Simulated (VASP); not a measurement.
# What LDA and r²SCAN cost for Ta2Mo2N2

The system is a slab of composition Ta2Mo2N2. A run at the r²SCAN+U level (6 atoms, 6×3×1 k mesh) finished in 21 min in VASP, with 1 MPI rank on an Intel Xeon.

Cell: 6 atoms, edges of 7.569, 2.998 and 15.775 Å, angles of 90°. Single point with forces and stress, computed with VASP 6.6.1. Settings: plane waves to 520 eV with PAW (Mo_sv, N, Ta_pv); a 2×5×1 k mesh; no spin polarisation. LDA took 90 s with 1 MPI rank on an Intel Xeon Platinum 8488C (Sapphire Rapids). Result: gap 0.06 eV, largest force 3.370 eV/Å.

The forces show that the atoms are well away from equilibrium.

Another structure of this composition: 6 atoms, edges of 3.119, 7.849 and 18.541 Å, angles of 90°, 90° and 88.9°. Single point with forces and stress, run with VASP 6.6.1. Settings: plane waves to 580 eV with PAW (Mo_sv, N, Ta_pv); a 6×3×1 k mesh; no spin polarisation. r²SCAN+U (U = 1.28 eV on Mo) took 21 min with 1 MPI rank on an Intel Xeon. Result: no gap, largest force 3.631 eV/Å.

The forces show that the atoms are well away from equilibrium. The time of r²SCAN+U includes a first step with PBE, which took 6.5 min.

Each step of the r²SCAN+U run was launched with `mpirun -np 1 vasp_std > vasp.out`.

Times are wall-clock times, each measured once on a host shared with other jobs, which makes it rough. Gaps lie between the cell's highest filled and lowest empty level on the k mesh. Results belong to these settings; their convergence is not shown here.
